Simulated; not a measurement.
# What LDA and CCSD(T) cost for InBrCl2

InBrCl2 has 4 atoms, and is taken here as neutral and with spin multiplicity 1. A run at the CCSD(T)/def2-TZVPP level (182 basis functions) finished in 1.7 min, on 4 threads of an Intel Xeon at 2.5 GHz, building on an earlier run.

Neighbour distances: In–Br 2.46 Å, In–Cl 2.33 Å. Single points, run with an electronic-structure code. Settings: no search from other starts; core potential; started from an earlier run. Each one ran with 4 threads of an Intel Xeon at 2.5 GHz.

| Method | Basis | Energy (hartree) | Correlation energy (hartree) | HOMO–LUMO gap (eV) | Wall time | Notes |
| --- | --- | --- | --- | --- | --- | --- |
| LDA | def2-TZVP (172 functions) | −3678.03295 | – | 3.54 | 8.0 s |  |
| BLYP-D4 | def2-TZVP (172 functions) | −3684.86503 | – | 3.56 | 13 s |  |
| B97M-V | def2-TZVP (172 functions) | −3684.18228 | – | 4.27 | 25 s |  |
| r²SCAN-D4 | def2-TZVP (172 functions) | −3684.87891 | – | 4.20 | 19 s |  |
| HF | def2-TZVP (172 functions) | −3680.82946 | – | 12.21 | 15 s |  |
| B3LYP-D4 | def2-TZVP (172 functions) | −3685.00931 | – | 5.25 | 16 s |  |
| PBE0-D4 | def2-TZVP (172 functions) | −3684.28538 | – | 5.83 | 18 s |  |
| ωB97M-V | def2-TZVP (172 functions) | −3684.64344 | – | 9.99 | 30 s |  |
| B2PLYP | def2-TZVP (172 functions) | −3684.02346 | – | – | 28 s | 23 frozen orbitals |
| MP2 | def2-TZVP (172 functions) | −3681.73513 | −0.90561 | – | 24 s | 23 frozen orbitals |
| RPA@PBE | def2-TZVP (172 functions) | −3682.13838 | −1.37329 | – | 26 s | 23 frozen orbitals |
| CCSD(T) | def2-TZVPP (182 functions) | −3681.80511 | −0.97552 | – | 1.7 min | 23 frozen orbitals |

No ratio to LDA/def2-TZVP is drawn for the higher levels, because of different settings or a start from an earlier run.

The CCSD(T)/def2-TZVPP run was launched with `dft run in.yaml --threads 4 --pin off --events-out ev --progress --plain --max-ram 3916MiB`.

Each time is the wall time of a single run on a host shared with other jobs, which makes it rough. The program was a development build of December 2026, and later builds may differ in speed. Results belong to these settings; their convergence is not shown here.
